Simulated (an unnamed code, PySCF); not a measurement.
The cost of calculations on C5H8NOS

C5H8NOS (SMILES C[n+]1csc(CO)c1) has 16 atoms, and is taken here with a charge of +1 and with spin multiplicity 1. A run at the CCSD(T)/def2-SVP level (156 basis functions) took 50 s in the unnamed code, on 4 threads of an Arm Neoverse V1.

Neighbour distances include: C–S 1.70 to 1.74 Å, C–O 1.40 Å, C–N 1.34 to 1.47 Å, C–C 1.37 to 1.50 Å. Single points, run with the unnamed code. Each one ran with 4 threads of an Arm Neoverse V1.

Method   Basis                       Energy (hartree)  Correlation energy (hartree)  Wall time  Notes
MP2      def2-TZVPP (371 functions)  −722.15731        −1.42296                      12 s       12 frozen orbitals
CCSD(T)  def2-SVP (156 functions)    −721.48021        −1.25422                      50 s       12 frozen orbitals

No cost ratio is given, since the runs differ in settings.

Another geometry was used too. Neighbour distances include: C–S 1.69 to 1.73 Å, C–O 1.40 Å, C–N 1.32 to 1.44 Å, C–C 1.36 to 1.49 Å. NMR calculation, computed with PySCF 2.14.0 (with in-house routines). Settings: pcSseg-1 (183 functions); density fitting; PBE0. Result: mean C shielding 73.0 ppm, mean H shielding 26.21 ppm, HOMO–LUMO gap 5.53 eV.

Neighbour distances include: C–S 1.69 to 1.73 Å, C–O 1.40 Å, C–N 1.32 to 1.44 Å, C–C 1.36 to 1.49 Å. Single point, computed with the unnamed code. Settings: def2-SVP (156 functions); no search from other starts. r²SCAN-D4 took 2.4 s on 4 threads of an Arm Neoverse V1. Result: energy −722.68743 hartree.

The CCSD(T)/def2-SVP run was launched with:
    dft run input.yaml --threads 4 --pin off --max-ram 7830MiB --events-out events.jsonl --progress --plain --runs-dir runs

Times are wall-clock times, each measured once on a shared host, where other jobs can slow it. The times of the unnamed code are those of a development build of December 2026. Unless noted, its times include a search for a lower state from other starts. The results hold for the settings shown, and need not be converged.
